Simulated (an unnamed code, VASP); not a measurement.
# AlAsS3: results and run times by method

The system is a crystal of composition AlAsS3. A relaxation of cell and atoms at the r²SCAN+rVV10 level (10 atoms, 4×4×4 k mesh) took 71 s in the unnamed code, on 4 threads of an Arm Neoverse V2.

Starting cell: 10 atoms, space group R-3, edges of 7.007 Å, angles of 51.3°, 19.35 Å³ per atom. Relaxation of cell and atoms, run with the unnamed code. Settings: plane waves to 500 eV with PAW; a 4×4×4 k mesh; no spin polarisation. r²SCAN+rVV10 took 71 s on 4 threads of an Arm Neoverse V2. Result: relaxed volume 20.51 Å³/atom, gap 1.78 eV.

The cell is the same as at the start above. Single point with forces and stress, run with VASP 6.6.1. Settings: plane waves to 500 eV with PAW (Al, As, S); a 4×4×4 k mesh; no spin polarisation; PBEsol with 1 MPI rank on an Intel Xeon. Result: gap 1.58 eV, pressure 0.1 GPa, largest force 0.018 eV/Å.

The r²SCAN+rVV10 run was launched with `dft run input.yaml --threads 4 --pin off --max-ram 4608MiB --backend cpu --events-out ev --progress --plain --runs-dir out`.

Times are wall-clock times, each measured once on a host shared with other jobs, which makes it rough. The unnamed code was a development build of December 2026, and later builds may differ in speed. Gaps are read on the k mesh, which can miss the band edges. The results hold for the settings shown, and need not be converged.
